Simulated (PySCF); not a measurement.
# C7H9N at 2 levels of theory: results, times and hardware

C7H9N (SMILES CCC1=CC(C#N)C1) has 17 atoms, and is taken here as neutral and with spin multiplicity 1. A TDDFT calculation at the PBE0/def2-SVPD level (232 basis functions) took 38 s in PySCF, on 1 thread of an Intel Xeon 6975P-C (Granite Rapids). Every run below took under a minute.

Neighbour distances: C–N 1.14 Å, C–C 1.33 to 1.56 Å, C–H 1.07 to 1.10 Å. TDDFT calculations with polarisability, computed with PySCF 2.14.0 (with in-house routines). Settings: density fitting. Each run used 1 thread of an Intel Xeon 6975P-C (Granite Rapids).
- BHandHLYP (def2-SVP, 157 functions; 3 singlets): 14 s; lowest singlet excitation 7.35 eV, HOMO–LUMO gap 9.87 eV
- PBE0 (def2-SVPD, 232 functions; 6 singlets and 2 triplets; also fields on a grid): 38 s; lowest singlet excitation 6.83 eV, HOMO–LUMO gap 7.60 eV

No ratio is drawn from the two times, since the runs differ in settings.

Times are wall-clock times, each measured once on a host shared with other jobs, which makes it rough. The results hold for the settings shown, and need not be converged.
